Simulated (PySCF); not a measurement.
# How long does PBE0 take for C5H8BNO3Si?

C5H8BNO3Si (SMILES [O-][n+]1cc([SiH3])ccc1B(O)O) has 19 atoms, and is taken here as neutral and with spin multiplicity 1. A run at the PBE0/def2-SVP level (198 basis functions) finished in 17 s in PySCF, on 1 thread of an Arm Neoverse V1.

Neighbour distances include: Si–C 1.89 Å, N–O 1.27 Å, C–N 1.35 to 1.36 Å, B–O 1.34 to 1.35 Å. NMR calculation, run with PySCF 2.14.0 (with in-house routines). Settings: 6-31G* (174 functions); density fitting. B97-2 took 31 s on 1 thread of an Arm Neoverse V1. Result: mean C shielding 67.8 ppm, mean H shielding 26.30 ppm, HOMO–LUMO gap 4.74 eV.

The geometry is the same as above. Single point, computed with PySCF 2.14.0 (with in-house routines). Settings: def2-SVP (198 functions); density fitting. PBE0 took 17 s on 1 thread of an Arm Neoverse V1. Result: energy −789.03984 hartree, HOMO–LUMO gap 4.95 eV, dipole 3.20 D.

Times are wall-clock times, each measured once on a host shared with other jobs, which makes it rough. The results hold for the settings shown, and need not be converged.
